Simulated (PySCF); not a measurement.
# How long does PBE0 take for C6H11PSe?

C6H11PSe (SMILES [Se]=P12CCC(CC1)C2) has 19 atoms, and is taken here as neutral and with spin multiplicity 1. An NMR calculation at the PBE0/pcSseg-1 level (222 basis functions) needed 44 s in PySCF, on 1 thread of an Arm Neoverse V1.

Neighbour distances: P–Se 2.09 Å, C–P 1.84 Å, C–C 1.53 to 1.55 Å, C–H 1.10 Å. NMR calculations, run with PySCF 2.14.0 (with in-house routines). Settings: pcSseg-1 (222 functions); density fitting. Each run used 1 thread of an Arm Neoverse V1.
- CAM-B3LYP: 64 s; mean C shielding 148.2 ppm, mean H shielding 29.81 ppm, HOMO–LUMO gap 8.49 eV
- PBE0 (continuum solvent, chloroform): 44 s; mean C shielding 150.4 ppm, mean H shielding 29.54 ppm, HOMO–LUMO gap 6.85 eV

No ratio is drawn from the two times, since the runs differ in settings.

Times are wall-clock times, each measured once on a host shared with other jobs, which makes it rough. Results belong to these settings; their convergence is not shown here.
